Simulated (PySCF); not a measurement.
# C4H15BP2 at 2 levels of theory: results, times and hardware

C4H15BP2 (SMILES [BH3-][P+](C)(CC)CP) has 22 atoms, and is taken here as neutral and with spin multiplicity 1. An NMR calculation at the PBE0/pcSseg-1 level (208 basis functions) finished in 58 s in PySCF, on 1 thread of an Arm Neoverse N1.

Neighbour distances include: C–P 1.82 to 1.87 Å, B–P 1.91 Å, C–C 1.52 Å, P–H 1.43 Å. NMR calculations, run with PySCF 2.14.0 (with in-house routines). Settings: pcSseg-1 (208 functions); density fitting. Hardware for each run: 1 thread of an Arm Neoverse N1.

| Method | Mean C shielding (ppm) | Mean H shielding (ppm) | HOMO–LUMO gap (eV) | Wall time | Notes |
| --- | --- | --- | --- | --- | --- |
| B97-2 | 171.0 | 29.97 | 7.60 | 55 s |  |
| PBE0 | 172.7 | 29.82 | 8.00 | 58 s | continuum solvent, water |

No cost ratio is given, since the runs differ in settings.

Times are wall-clock times, each measured once on a shared host, where other jobs can slow it. Results belong to these settings; their convergence is not shown here.
